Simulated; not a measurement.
# The cost of calculations on Cd12H32S12

Cd12H32S12 has 56 atoms, and is taken here as neutral and with spin multiplicity 3, which need not be its ground state. A run at the PBE0-D4/def2-TZVP level (1116 basis functions) needed 63 s, on one NVIDIA H100 GPU and 11 threads of an AMD EPYC 7R13 (Zen 3).

Neighbour distances include: Cd–Cd 3.32 to 3.52 Å, Cd–S 2.49 to 2.97 Å, Cd–H 1.69 to 1.97 Å, S–H 1.36 to 1.43 Å. No bond of normal length joins Cd12H26S12, H2, H2 and H2, which come within 2.53 Å. Single points, run with an electronic-structure code. Settings: def2-TZVP (1116 functions); unrestricted; no search from other starts; density fitting; core potential. Each one ran with one NVIDIA H100 GPU and 11 threads of an AMD EPYC 7R13 (Zen 3).
- PBE-D4 (started from an earlier run): 36 s; energy −6809.10183 hartree
- PBE0-D4: 63 s; energy −6809.37093 hartree

No ratio is drawn from the two times, since the runs differ in settings.

The PBE0-D4 run was launched with `dft run in.yaml --threads 11 --pin off --events-out ev --progress --plain --max-ram 174080MiB --backend cuda --devices 0, --max-vram 75GiB`.

Times are wall-clock times, each measured once on a shared host, where other jobs can slow it. The times of the program are those of a development build of December 2026. The results hold for the settings shown, and need not be converged.
